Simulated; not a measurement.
# The cost of calculations on AlBSiAsH2

AlBSiAsH2 (SMILES [AlH2-]1[B]2[As]=[Si]12) has 6 atoms, and is taken here with a charge of −1 and with spin multiplicity 1. A run at the CCSD(T)/def2-SVPD level (122 basis functions) took 13 s, on 2 threads of an Arm Neoverse V1. Every run below took under a minute.

Neighbour distances include: Si–As 2.30 Å, B–As 1.90 Å, Al–Si 2.68 Å, B–Si 2.16 Å. Single points, run with an electronic-structure code. Hardware for each run: 2 threads of an Arm Neoverse V1.

| Method | Basis | Energy (hartree) | Correlation energy (hartree) | HOMO–LUMO gap (eV) | Wall time | Notes |
| --- | --- | --- | --- | --- | --- | --- |
| PBE0 | def2-TZVPD (195 functions) | −2793.36107 | – | 3.17 | 7.5 s | also forces |
| MP2 | def2-TZVPPD (221 functions) | −2791.48367 | −0.57006 | – | 6.3 s | 20 frozen orbitals |
| CCSD(T) | def2-SVPD (122 functions) | −2790.97789 | −0.54954 | – | 13 s | 20 frozen orbitals |

No ratio to PBE0/def2-TZVPD is drawn for MP2/def2-TZVPPD or CCSD(T)/def2-SVPD, since the runs differ in settings.

The CCSD(T)/def2-SVPD run was launched with `dft run input.yaml --threads 2 --pin off --max-ram 4350MiB --events-out events.jsonl --progress --plain --runs-dir runs`.

Each time is the wall time of a single run on a shared host, where other jobs can slow it. The program was a development build of December 2026, and later builds may differ in speed. Unless noted, its times include a search for a lower state from other starts. Results belong to these settings; their convergence is not shown here.
